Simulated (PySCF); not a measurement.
# The cost of calculations on RaN2O4

RaN2O4 has 7 atoms, and is taken here as neutral and with spin multiplicity 1. A run at the TPSSh level (124 basis functions) finished in 7.7 s in PySCF, on 2 threads of an Arm Neoverse V2, building on an earlier run. Every run below took under ten seconds.

Neighbour distances: Ra–O 2.74 Å, Ra–N 3.21 Å, N–O 1.28 Å. Single points with forces, computed with PySCF 2.14.0. Settings: Ra CRENBL with ECP78, O def2-SVP, N def2-SVP (124 functions); density fitting; started from an earlier run. Hardware for each run: 2 threads of an Arm Neoverse V2.
- BLYP: 5.0 s; energy −434.06575 hartree, HOMO–LUMO gap 2.23 eV
- M06-L: 7.7 s; energy −434.07793 hartree, HOMO–LUMO gap 2.80 eV
- HF: 3.2 s; energy −431.68272 hartree, HOMO–LUMO gap 10.72 eV
- TPSSh: 7.7 s; energy −434.13792 hartree, HOMO–LUMO gap 3.53 eV

No ratio to BLYP is drawn for M06-L or TPSSh, because of a start from an earlier run.

The TPSSh run was launched with `OMP_NUM_THREADS=2 python run.py`.

Each time is the wall time of a single run on a host shared with other jobs, which makes it rough. The results hold for the settings shown, and need not be converged.
